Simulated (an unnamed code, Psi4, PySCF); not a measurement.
As2 at 21 levels of theory: results, times and hardware

As2 has 2 atoms, and is taken here as neutral and with spin multiplicity 1. A run at the CCSDT(Q)/cc-pVTZ level (86 basis functions) needed 29 s in the unnamed code, on 1 thread of an Arm Neoverse V2.

Neighbour distances: As–As 2.28 Å. Single points, computed with the unnamed code.

Method          Basis                       Energy (hartree)  Correlation energy (hartree)  HOMO–LUMO gap (eV)  Wall time  Hardware                                            Notes
BLYP            def2-QZVPP (178 functions)  −4471.97153       –                             –                   2.1 s      1 thread, Arm Neoverse V2
PBE             def2-QZVPP (178 functions)  −4471.19005       –                             2.48                2.1 s      1 thread, Arm Neoverse V2
B97M-V          def2-QZVPP (178 functions)  −4471.00548       –                             –                   9.0 s      1 thread, Arm Neoverse V2
r²SCAN          def2-QZVPP (178 functions)  −4471.82524       –                             –                   5.5 s      1 thread, Arm Neoverse V2
HF              cc-pVTZ (86 functions)      −4468.51259       –                             –                   7.0 s      1 thread, Arm Neoverse V2                           unrestricted
B3LYP           def2-QZVPP (178 functions)  −4471.93366       –                             –                   4.3 s      1 thread, Arm Neoverse V2
PBE0            def2-QZVPP (178 functions)  −4471.29756       –                             4.00                4.6 s      1 thread, Arm Neoverse V2
ωB97M-V         def2-QZVPP (178 functions)  −4471.58535       –                             7.70                12 s       1 thread, Arm Neoverse V2
B2PLYP          def2-QZVPP (178 functions)  −4471.03683       –                             –                   9.0 s      1 thread, Arm Neoverse V2                           28 frozen orbitals
MP2             cc-pVTZ (86 functions)      −4468.74397       −0.27366                      –                   2.9 s      1 thread, Arm Neoverse V2                           28 frozen orbitals
RPA@PBE         cc-pVTZ (86 functions)      −4468.87177       −0.43887                      –                   4.1 s      1 thread, Arm Neoverse V2                           28 frozen orbitals; unrestricted
SC-NEVPT2(4,5)  STO-3G (36 functions)       −4418.64904       –                             –                   0.78 s     1 thread, Arm Neoverse V2                           frozen core; also forces
CCSD(T)         def2-QZVPP (178 functions)  −4468.79215       −0.31719                      –                   16 s       1 thread, Arm Neoverse V2                           28 frozen orbitals
CCSDT(Q)        cc-pVTZ (86 functions)      −4468.77572       −0.30540                      –                   29 s       1 thread, Arm Neoverse V2                           28 frozen orbitals
CCSDTQ          cc-pVDZ (54 functions)      −4468.58074       −0.25613                      –                   3.4 s      1 × NVIDIA H100 + 2 threads, AMD EPYC 7R13 (Zen 3)  28 frozen orbitals

With matching settings and hardware, ωB97M-V/def2-QZVPP took about 5.6 times as long as PBE/def2-QZVPP, B2PLYP/def2-QZVPP about 4.2 times and CCSD(T)/def2-QZVPP about 7.3 times. No ratio to PBE/def2-QZVPP is drawn for some of the others, since the runs differ in hardware or settings. ⟨S²⟩ of the unrestricted determinant reaches 1.42, against 0.00 for a pure spin state.

Another geometry was used too. Neighbour distances: As–As 2.09 Å. Single points, computed with PySCF 2.14.0.

Method     Basis                   Energy (hartree)  Correlation energy (hartree)  HOMO–LUMO gap (eV)  Hardware                   Notes
PBE        STO-3G (36 functions)   −4420.37856       –                             3.76                1 thread, Arm Neoverse V2
r²SCAN     STO-3G (36 functions)   −4421.33660       –                             4.04                1 thread, Arm Neoverse V2
HF         STO-3G (36 functions)   −4418.55158       –                             10.67               1 thread, Arm Neoverse V2
PBE0       STO-3G (36 functions)   −4420.75462       –                             5.58                1 thread, Arm Neoverse V2
B2PLYP     STO-3G (36 functions)   −4420.55647       –                             –                   1 thread, Arm Neoverse V2  18 frozen orbitals
MP2        STO-3G (36 functions)   −4418.67587       −0.12430                      –                   1 thread, Arm Neoverse V2  18 frozen orbitals
CISD       STO-3G (36 functions)   −4418.66210       −0.11053                      –                   1 thread, Arm Neoverse V2  18 frozen orbitals
G₀W₀@BP86  cc-pVDZ (54 functions)  –                 –                             9.33                1 thread, Arm Neoverse V1
CCSD(T)    STO-3G (36 functions)   −4418.67448       −0.12290                      –                   1 thread, Arm Neoverse V2  18 frozen orbitals
CCSDT(Q)   STO-3G (36 functions)   −4418.67720       −0.12563                      –                   1 thread, Arm Neoverse V2  18 frozen orbitals

The GW gap is that between quasiparticle levels. CCSDT(Q)/STO-3G lies 2.72 millihartree below CCSD(T)/STO-3G.

The geometry is the same as just above. Single points, computed with Psi4 1.11. Settings: def2-TZVPPD (108 functions).

Method     Energy (hartree)  Correlation energy (hartree)  HOMO–LUMO gap (eV)  Hardware                                             Notes
revPBE     −4471.41315       –                             3.20                1 thread, AMD EPYC 7R43 (Zen 3)                      also forces
r²SCAN     −4471.74408       –                             3.48                1 thread, AMD EPYC 7R43 (Zen 3)                      also forces
HF         −4468.40908       –                             9.51                1 thread, Intel Xeon Platinum 8259CL (Cascade Lake)  also forces
CAM-B3LYP  −4472.00073       –                             6.92                1 thread, AMD EPYC 7R43 (Zen 3)                      also forces
B2PLYP     −4471.02939       –                             –                   1 thread, AMD EPYC 7R43 (Zen 3)                      18 frozen orbitals; density fitting for correlation
MP2        −4468.92285       −0.51377                      –                   1 thread, Intel Xeon Platinum 8259CL (Cascade Lake)  18 frozen orbitals
MP3        −4468.90608       −0.49700                      –                   1 thread, AMD EPYC 7R43 (Zen 3)                      18 frozen orbitals
CCSD(T)    −4468.94221       −0.53313                      –                   1 thread, AMD EPYC 7R43 (Zen 3)                      18 frozen orbitals

MP2 gives 96 % of the correlation energy of CCSD(T).

The geometry is the same as just above. Single points, run with the unnamed code. Settings: STO-3G (36 functions). Each run used 1 thread of an Arm Neoverse V1.

Method   Energy (hartree)  Wall time  Notes
PBE      −4420.37856       1.3 s
full CI  −4418.67721       1.8 s      18 frozen orbitals

On like hardware and at like settings, full CI took about 1.4 times as long as PBE.

The CCSDT(Q)/cc-pVTZ run was launched with:
    dft run in.yaml --threads 1 --pin off --events-out ev --progress --plain --max-ram 2393MiB

Each time is the wall time of a single run on a shared host, where other jobs can slow it. Other jobs may have used the GPU too. The times of the unnamed code are those of a development build of December 2026. Unless noted, its times include a search for a lower state from other starts. The results hold for the settings shown, and need not be converged.
